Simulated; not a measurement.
# The cost of calculations on ZnAl32N32

The system is a supercell of composition ZnAl32N32 with a charge of −1 per cell. A run at the HSE06 level (65 atoms, 1×1×1 shifted k mesh) took 4.8 min, on 7 threads of an Arm Neoverse V2. Every run below took under five minutes.

Cell: 65 atoms, edges of 8.755 Å, angles of 90°, 10.33 Å³ per atom. Single point with forces, populations and analysis of states, run with an electronic-structure code. Settings: plane waves to 420 eV with PAW; a 1×1×1 shifted k mesh; spin-polarised; symmetry off. HSE06 took 4.8 min on 7 threads of an Arm Neoverse V2. Result: gap 0.55 eV, largest force 0.168 eV/Å, net moment 1.00 μB.

At one k point in this cell, the results of HSE06 may be off.

Starting cell: 65 atoms, edges of 8.755 Å, angles of 90°, 10.33 Å³ per atom. Its atoms' positions may differ from those above. Relaxation of the atoms, run with an electronic-structure code. Further output: populations. Settings: plane waves to 420 eV with PAW; a 1×1×1 shifted k mesh; spin-polarised; symmetry off. PBEsol took 58 s on 7 threads of an Arm Neoverse V2. Result: gap 0.19 eV, net moment 1.00 μB.

The HSE06 run was launched with `dft run in.yaml --threads 7 --pin off --max-ram 13300MiB --runs-dir r --events-out ev --progress --plain`.

Times are wall-clock times, each measured once on a host shared with other jobs, which makes it rough. The times of the program are those of a development build of December 2026. With spin, its times can include a search for a lower state. Gaps lie between the cell's highest filled and lowest empty level on the k mesh. The 1×1×1 mesh is coarse, and a denser one would cost more. Some runs may not have reached the lowest state. Results belong to these settings; their convergence is not shown here.
